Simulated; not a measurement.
# AlH2SBrF2: results and run times by method

AlH2SBrF2 has 7 atoms, and is taken here as neutral and with spin multiplicity 1. A run at the CCSD(T)/def2-TZVPP level (222 basis functions) needed 60 s, on 8 threads of an AMD EPYC 7R43 (Zen 3).

Neighbour distances: Al–Br 2.26 Å, Al–S 2.47 Å, Al–F 1.65 Å, S–H 1.35 Å. The geometry need not be a minimum. Single points, run with an electronic-structure code. Hardware for each run: 8 threads of an AMD EPYC 7R43 (Zen 3).

| Method | Basis | Energy (hartree) | Correlation energy (hartree) | HOMO–LUMO gap (eV) | Wall time | Notes |
| --- | --- | --- | --- | --- | --- | --- |
| BLYP-D4 | def2-TZVPP (222 functions) | −3416.04976 | – | – | 1.0 s |  |
| PBE-D4 | def2-TZVPP (222 functions) | −3415.14404 | – | – | 1.0 s |  |
| B97M-V | def2-TZVPP (222 functions) | −3415.33232 | – | – | 4.2 s |  |
| r²SCAN-D4 | def2-TZVPP (222 functions) | −3415.88374 | – | – | 1.9 s |  |
| HF | STO-3G (48 functions) | −3374.26420 | – | – | 0.15 s |  |
| B3LYP-D4 | def2-TZVPP (222 functions) | −3416.10777 | – | – | 1.4 s |  |
| PBE0-D4 | def2-TZVPP (222 functions) | −3415.29006 | – | 7.38 | 1.6 s |  |
| ωB97M-V | def2-TZVPP (222 functions) | −3415.80038 | – | – | 3.5 s |  |
| B2PLYP | def2-TZVPP (222 functions) | −3415.30214 | – | – | 2.5 s | 21 frozen orbitals |
| MP2 | def2-QZVPP (403 functions) | −3413.78680 | −1.43195 | – | 7.5 s | 21 frozen orbitals |
| RPA@PBE | def2-TZVPP (222 functions) | −3413.80769 | −1.59930 | – | 2.2 s | 21 frozen orbitals |
| CCSD(T) | def2-TZVPP (222 functions) | −3413.37870 | −1.10219 | – | 60 s | 21 frozen orbitals |

With matching settings and hardware, B2PLYP/def2-TZVPP took about 2.5 times as long as PBE-D4/def2-TZVPP, RPA@PBE/def2-TZVPP about 2.2 times and CCSD(T)/def2-TZVPP about 60 times. No ratio to PBE-D4/def2-TZVPP is drawn for MP2/def2-QZVPP, since the runs differ in settings.

The CCSD(T)/def2-TZVPP run was launched with `dft run in.yaml --threads 8 --pin off --events-out ev --progress --plain --max-ram 19148MiB`.

Each time is the wall time of a single run on a host shared with other jobs, which makes it rough. The program was a development build of December 2026, and later builds may differ in speed. Unless noted, its times include a search for a lower state from other starts. Results belong to these settings; their convergence is not shown here.
